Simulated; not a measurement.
# How long does CCSD(T) take for C2H2Cu?

C2H2Cu has 5 atoms, and is taken here with a charge of +1 and with spin multiplicity 1. A run at the CCSD(T)/def2-TZVPPD level (175 basis functions) needed 33 s, on 2 threads of an Intel Xeon Platinum 8375C (Ice Lake). Every run below took under a minute.

Neighbour distances: Cu–C 2.07 Å, C–C 1.22 Å, C–H 1.07 Å. Single points, computed with an electronic-structure code. Each run used 2 threads of an Intel Xeon Platinum 8375C (Ice Lake).

| Method | Basis | Energy (hartree) | Correlation energy (hartree) | Wall time | Notes |
| --- | --- | --- | --- | --- | --- |
| PBE-D4 | def2-TZVPPD (175 functions) | −1717.28581 | – | 2.8 s |  |
| revPBE-D4 | def2-TZVPPD (175 functions) | −1717.52308 | – | 2.8 s |  |
| B97M-V | def2-TZVPPD (175 functions) | −1717.29063 | – | 7.5 s |  |
| r²SCAN-D4 | def2-TZVPPD (175 functions) | −1717.56741 | – | 4.2 s |  |
| HF | STO-3G (30 functions) | −1695.94449 | – | 0.90 s |  |
| B3LYP-D4 | def2-TZVPPD (175 functions) | −1717.68712 | – | 3.8 s |  |
| HSE06-D4 | def2-TZVPPD (175 functions) | −1717.28377 | – | 4.5 s |  |
| ωB97M-V | def2-TZVPPD (175 functions) | −1717.51337 | – | 10 s |  |
| B2PLYP | def2-TZVPPD (175 functions) | −1717.28972 | – | 10 s | 11 frozen orbitals |
| MP2 | def2-QZVPPD (292 functions) | −1716.45305 | −0.84064 | 17 s | 11 frozen orbitals |
| CCSD(T) | def2-TZVPPD (175 functions) | −1716.34192 | −0.77315 | 33 s | 11 frozen orbitals |

On like hardware and at like settings, ωB97M-V/def2-TZVPPD took about 3.6 times as long as PBE-D4/def2-TZVPPD, B2PLYP/def2-TZVPPD about 3.6 times and CCSD(T)/def2-TZVPPD about 12 times. No ratio to PBE-D4/def2-TZVPPD is drawn for MP2/def2-QZVPPD, since the runs differ in settings.

The CCSD(T)/def2-TZVPPD run was launched with `dft run in.yaml --threads 2 --pin off --events-out ev --progress --plain --max-ram 5222MiB`.

Times are wall-clock times, each measured once on a shared host, where other jobs can slow it. The times of the program are those of a development build of December 2026. Unless noted, its times include a search for a lower state from other starts. Results belong to these settings; their convergence is not shown here.
